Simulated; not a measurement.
# B3S3F3 at 3 levels of theory: results, times and hardware

B3S3F3 has 9 atoms, and is taken here as neutral and with spin multiplicity 3, which need not be its ground state. A run at the PBE0-D4/def2-TZVP level (297 basis functions) took 83 s, on 4 threads of an Arm Neoverse V1. Every run below took under five minutes.

Neighbour distances: B–S 1.82 Å, B–F 1.34 Å. Single points, computed with an electronic-structure code. Settings: def2-TZVP (297 functions); unrestricted; no search from other starts. Hardware for each run: 4 threads of an Arm Neoverse V1.

| Method | Energy (hartree) | Wall time | Notes |
| --- | --- | --- | --- |
| PBE-D4 | −1568.13501 | 20 s | started from an earlier run |
| r²SCAN-D4 | −1568.77996 | 43 s | started from an earlier run |
| PBE0-D4 | −1568.22359 | 83 s |  |

No ratio to PBE-D4 is drawn for r²SCAN-D4 or PBE0-D4, because of different settings or a start from an earlier run.

The PBE0-D4 run was launched with `dft run in.yaml --threads 4 --pin off --events-out ev --progress --plain --max-ram 4787MiB`.

Each time is the wall time of a single run on a host shared with other jobs, which makes it rough. The times of the program are those of a development build of December 2026. The results hold for the settings shown, and need not be converged.
